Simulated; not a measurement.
# What r²SCAN and CCSD(T) cost for C5H4N2O2

C5H4N2O2 (SMILES COc1cnc(C#N)o1) has 13 atoms, and is taken here as neutral and with spin multiplicity 1. A run at the CCSD(T)/def2-SVP level (146 basis functions) needed 3.5 min, on 2 threads of an AMD EPYC (Zen 3).

Neighbour distances: C–O 1.31 to 1.41 Å, C–N 1.16 to 1.37 Å, C–C 1.38 to 1.42 Å, C–H 1.09 to 1.10 Å. Single points, run with an electronic-structure code. Each run used 2 threads of an AMD EPYC (Zen 3).

| Method | Basis | Energy (hartree) | Correlation energy (hartree) | Wall time | Notes |
| --- | --- | --- | --- | --- | --- |
| MP2 | def2-TZVPP (335 functions) | −452.03642 | −1.62600 | 49 s | 9 frozen orbitals |
| CCSD(T) | def2-SVP (146 functions) | −451.28966 | −1.40365 | 3.5 min | 9 frozen orbitals |

No ratio is drawn from the two times, since the runs differ in settings.

Another geometry was used too. Neighbour distances: C–O 1.32 to 1.42 Å, C–N 1.15 to 1.35 Å, C–C 1.38 to 1.40 Å, C–H 1.07 to 1.09 Å. Single point, run with an electronic-structure code. Settings: def2-SVP (146 functions); no search from other starts. r²SCAN-D4 took 13 s on 2 threads of an AMD EPYC (Zen 3). Result: energy −452.25072 hartree, HOMO–LUMO gap 3.85 eV.

The CCSD(T)/def2-SVP run was launched with `dft run input.yaml --threads 2 --pin off --max-ram 5220MiB --events-out events.jsonl --progress --plain --runs-dir runs`.

Each time is the wall time of a single run on a host shared with other jobs, which makes it rough. The times of the program are those of a development build of December 2026. Unless noted, its times include a search for a lower state from other starts. The results hold for the settings shown, and need not be converged.
